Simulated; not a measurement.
# In20C3P20NH9: results and run times by method

The system is a slab of composition In20C3P20NH9. A run at the HSE06-D3(BJ) level (53 atoms, 2×2×1 k mesh) took 49 s, on one NVIDIA H100 GPU and 4 threads of an AMD EPYC 7R13 (Zen 3). Every run below took under five minutes.

Cell: 53 atoms, edges of 8.300, 11.738 and 23.800 Å, angles of 90°. Single points, computed with an electronic-structure code. Settings: a 2×2×1 k mesh; no spin polarisation.
- PBE (plane waves to 420 eV with PAW; also forces): 34 s on 8 threads of an Arm Neoverse V1; gap 0.66 eV, largest force 1.364 eV/Å
- RPBE (plane waves to 420 eV with PAW; also forces): 35 s on 8 threads of an Arm Neoverse V1; gap 0.74 eV, largest force 1.484 eV/Å
- r²SCAN (plane waves to 500 eV with PAW; also forces): 90 s on 8 threads of an Arm Neoverse V1; gap 0.89 eV, largest force 1.452 eV/Å
- HSE06-D3(BJ) (plane waves to 420 eV with PAW): 49 s on one NVIDIA H100 GPU and 4 threads of an AMD EPYC 7R13 (Zen 3); gap 1.30 eV

No ratio to PBE is drawn for r²SCAN or HSE06-D3(BJ), since the runs differ in hardware or settings. The gap is 0.64 eV wider with HSE06-D3(BJ) than with PBE. The forces show that the atoms are well away from equilibrium.

The r²SCAN run was launched with `dft run input.yaml --threads 8 --pin off --max-ram 15360MiB --backend cpu --events-out ev --progress --plain --runs-dir out`.

Times are wall-clock times, each measured once on a shared host, where other jobs can slow it. Other jobs may have used the GPU too. The times of the program are those of a development build of December 2026. Gaps lie between the cell's highest filled and lowest empty level on the k mesh. Results belong to these settings; their convergence is not shown here.
